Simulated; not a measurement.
# Al15O23I: results and run times by method

The system is a supercell of composition Al15O23I with a charge of −2 per cell. A run at the HSE06 level (39 atoms, 1×1×1 shifted k mesh) took 9.9 s, on one NVIDIA H100 GPU and 4 threads of an AMD EPYC 7R13 (Zen 3). Every run below took under a minute.

Cell: 39 atoms, edges of 5.139, 10.279 and 10.279 Å, angles of 55.3°, 8.78 Å³ per atom. Single points with forces, populations and analysis of states, computed with an electronic-structure code. Settings: a 1×1×1 shifted k mesh; no spin polarisation; symmetry off.

| Method | Basis | Gap (eV) | Largest force (eV/Å) | Wall time | Hardware |
| --- | --- | --- | --- | --- | --- |
| r²SCAN | PAW, 500 eV | 6.08 | 0.382 | 12 s | 4 threads, AMD EPYC 7R13 (Zen 3) |
| HSE06 | PAW, 420 eV | 6.92 | 0.346 | 9.9 s | 1 × NVIDIA H100 + 4 threads, AMD EPYC 7R13 (Zen 3) |

No cost ratio is given, since the runs differ in hardware and settings.

The HSE06 run was launched with `dft run in.yaml --threads 4 --pin off --max-ram 42750MiB --runs-dir r --events-out ev --progress --plain --backend cuda --devices 0, --max-vram 37GiB`.

Times are wall-clock times, each measured once on a host shared with other jobs, which makes it rough. Other jobs may have used the GPU too. The program was a development build of December 2026, and later builds may differ in speed. Gaps lie between the cell's highest filled and lowest empty level on the k mesh. The 1×1×1 mesh is coarse, and a denser one would cost more. The results hold for the settings shown, and need not be converged.
